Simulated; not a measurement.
# C5H9NO: results and run times by method

C5H9NO (SMILES C=C(C)C(O)=CN) has 16 atoms, and is taken here as neutral and with spin multiplicity 1. A run at the CCSD(T)/def2-SVP level (143 basis functions) took 75 s, on 2 threads of an Arm Neoverse V1.

Neighbour distances include: C–O 1.38 Å, C–N 1.38 Å, C–C 1.36 to 1.51 Å, O–H 0.97 Å. Single points, computed with an electronic-structure code. Each one ran with 2 threads of an Arm Neoverse V1.
- MP2 (def2-TZVPP, 343 functions; 7 frozen orbitals): 24 s; energy −325.24262 hartree, correlation energy −1.27742 hartree
- CCSD(T) (def2-SVP, 143 functions; 7 frozen orbitals): 75 s; energy −324.72927 hartree, correlation energy −1.13421 hartree

No cost ratio is given, since the runs differ in settings.

Another geometry was used too. Neighbour distances include: C–O 1.38 Å, C–N 1.40 Å, C–C 1.33 to 1.50 Å, O–H 0.96 Å. Single point, computed with an electronic-structure code. Settings: def2-SVP (143 functions); no search from other starts. r²SCAN-D4 took 4.5 s on 2 threads of an Arm Neoverse V1. Result: energy −325.45778 hartree, HOMO–LUMO gap 3.72 eV.

The CCSD(T)/def2-SVP run was launched with `dft run input.yaml --threads 2 --pin off --max-ram 5220MiB --events-out events.jsonl --progress --plain --runs-dir runs`.

Each time is the wall time of a single run on a host shared with other jobs, which makes it rough. The program was a development build of December 2026, and later builds may differ in speed. Unless noted, its times include a search for a lower state from other starts. Results belong to these settings; their convergence is not shown here.
